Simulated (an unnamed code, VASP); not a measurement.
# Ti23BO47 at 2 levels of theory: results, times and hardware

The system is a supercell of composition Ti23BO47 with a charge of +1 per cell. A run at the r²SCAN level (71 atoms, 1×1×1 shifted k mesh) took 3.5 s in the unnamed code, on one NVIDIA GB200 GPU and 8 threads of an Arm Neoverse V2.

Cell: 71 atoms, edges of 9.183, 9.183 and 8.817 Å, angles of 90°, 10.47 Å³ per atom. Single point with forces, populations and analysis of states, computed with the unnamed code. Settings: plane waves to 500 eV with PAW; a 1×1×1 shifted k mesh; no spin polarisation; symmetry off. r²SCAN took 3.5 s on one NVIDIA GB200 GPU and 8 threads of an Arm Neoverse V2. Result: gap 2.60 eV, largest force 0.222 eV/Å.

Cell: 71 atoms, edges of 9.183, 9.183 and 8.817 Å, angles of 90°, 10.47 Å³ per atom. Its atoms' positions may differ from those above. Single point with forces and stress, run with VASP 6.6.1. Settings: plane waves to 520 eV with PAW (B, O, Ti_sv); a 1×1×1 shifted k mesh; no spin polarisation; symmetry off; PBEsol. Result: largest force 0.125 eV/Å.

The r²SCAN run was launched with `dft run in.yaml --threads 8 --pin off --max-ram 118750MiB --runs-dir r --events-out ev --progress --plain --backend cuda --devices 0, --max-vram 170GiB`.

Each time is the wall time of a single run on a host shared with other jobs, which makes it rough. Other jobs may have used the GPU too. The times of the unnamed code are those of a development build of December 2026. Gaps lie between the cell's highest filled and lowest empty level on the k mesh. The 1×1×1 mesh is coarse, and a denser one would cost more. The results hold for the settings shown, and need not be converged.
